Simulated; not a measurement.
# What PBEsol and HSE06 cost for CsSnI3

The system is a periodic cell of composition CsSnI3. A run at the HSE06 level (40 atoms, 1×1×1 shifted k mesh) needed 3.4 min, on one NVIDIA H100 GPU and 4 threads of an AMD EPYC 7R13 (Zen 3).

Cell: 40 atoms, space group P1, edges of 12.314 Å, angles of 90°, 46.69 Å³ per atom. Single points with forces, populations and analysis of states, run with an electronic-structure code. Settings: a 1×1×1 shifted k mesh; no spin polarisation; symmetry off.
- PBEsol (plane waves to 420 eV with PAW; also stress): 1.7 min on 4 threads of an AMD EPYC 7R13 (Zen 3); gap 2.05 eV, largest force 1.820 eV/Å
- r²SCAN (plane waves to 500 eV with PAW): 2.6 min on 4 threads of an AMD EPYC 7R13 (Zen 3); gap 2.23 eV, largest force 1.857 eV/Å
- HSE06 (plane waves to 420 eV with PAW): 3.4 min on one NVIDIA H100 GPU and 4 threads of an AMD EPYC 7R13 (Zen 3); gap 2.64 eV, largest force 1.877 eV/Å

No ratio to PBEsol is drawn for r²SCAN or HSE06, since the runs differ in hardware or settings. The gap is 0.59 eV wider with HSE06 than with PBEsol. The forces show that the atoms are well away from equilibrium.

The HSE06 run was launched with `dft run in.yaml --threads 4 --pin off --max-ram 61750MiB --runs-dir r --events-out ev --progress --plain --backend cuda --devices 0, --max-vram 37GiB`.

Each time is the wall time of a single run on a shared host, where other jobs can slow it. Other jobs may have used the GPU too. The program was a development build of December 2026, and later builds may differ in speed. Gaps are read on the k mesh, which can miss the band edges. The results hold for the settings shown, and need not be converged.
